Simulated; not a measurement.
# The cost of calculations on Al2HO

Al2HO has 4 atoms, and is taken here as neutral and with spin multiplicity 4, which need not be its ground state. A run at the CCSDT(Q)/cc-pVDZ level (55 basis functions) took 72 s, on 1 thread of an Arm Neoverse V2. Every run below took under five minutes.

Neighbour distances: Al–O 1.69 Å, Al–H 1.61 Å. Single points, computed with an electronic-structure code. Settings: cc-pVDZ (55 functions); unrestricted. Each run used 1 thread of an Arm Neoverse V2.

| Method | Energy (hartree) | Correlation energy (hartree) | Dipole (D) | Wall time | Notes |
| --- | --- | --- | --- | --- | --- |
| PBE | −560.25688 | – | – | 7.5 s |  |
| B97M-V | −560.46388 | – | – | 30 s |  |
| r²SCAN | −560.52795 | – | 1.25 | 14 s | also forces |
| HF | −559.26376 | – | – | 1.8 s |  |
| B3LYP | −560.64917 | – | – | 6.5 s |  |
| CAM-B3LYP | −560.58813 | – | – | 4.0 s |  |
| ωB97M-V | −560.54662 | – | 0.78 | 24 s | also forces |
| B2PLYP | −560.31095 | – | – | 4.5 s | 11 frozen orbitals |
| MP2 | −559.51556 | −0.25180 | – | 4.6 s | 11 frozen orbitals; also forces |
| RPA@PBE | −559.66961 | −0.44781 | – | 9.5 s | 11 frozen orbitals |
| CCSD(T) | −559.53776 | −0.27400 | – | 41 s | 11 frozen orbitals; also forces |
| CCSDT(Q) | −559.53947 | −0.27570 | – | 72 s | 11 frozen orbitals |

No ratio to PBE is drawn for the higher levels, because of different settings or searches for a lower state. CCSDT(Q) lies 1.71 millihartree below CCSD(T).

The CCSDT(Q) run was launched with `dft run in.yaml --threads 1 --pin off --events-out ev --progress --plain --max-ram 2393MiB`.

Times are wall-clock times, each measured once on a host shared with other jobs, which makes it rough. The times of the program are those of a development build of December 2026. Unless noted, its times include a search for a lower state from other starts. Results belong to these settings; their convergence is not shown here.
